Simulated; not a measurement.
# The cost of calculations on AlSi2H6F

AlSi2H6F (SMILES F[SiH+][AlH2-][SiH3]) has 10 atoms, and is taken here as neutral and with spin multiplicity 1. A run at the r²SCAN-D4/def2-SVP level (98 basis functions) finished in 1.4 s, on 2 threads of an Arm Neoverse V2. Every run below took under ten seconds.

Neighbour distances: Al–Si 2.43 to 2.51 Å, Si–F 1.63 Å, Si–H 1.49 Å, Al–H 1.59 to 1.64 Å. Single points, run with an electronic-structure code. Each one ran with 2 threads of an Arm Neoverse V2.

| Method | Basis | Energy (hartree) | Wall time | Notes |
| --- | --- | --- | --- | --- |
| r²SCAN-D4 | def2-SVP (98 functions) | −924.34641 | 1.4 s | no search from other starts |
| HF | STO-3G (38 functions) | −911.65768 | 0.12 s |  |

No cost ratio is given, since the runs differ in settings.

The r²SCAN-D4/def2-SVP run was launched with `dft run input.yaml --threads 2 --pin off --max-ram 4350MiB --events-out events.jsonl --progress --plain --runs-dir runs`.

Times are wall-clock times, each measured once on a host shared with other jobs, which makes it rough. The times of the program are those of a development build of December 2026. Unless noted, its times include a search for a lower state from other starts. Results belong to these settings; their convergence is not shown here.
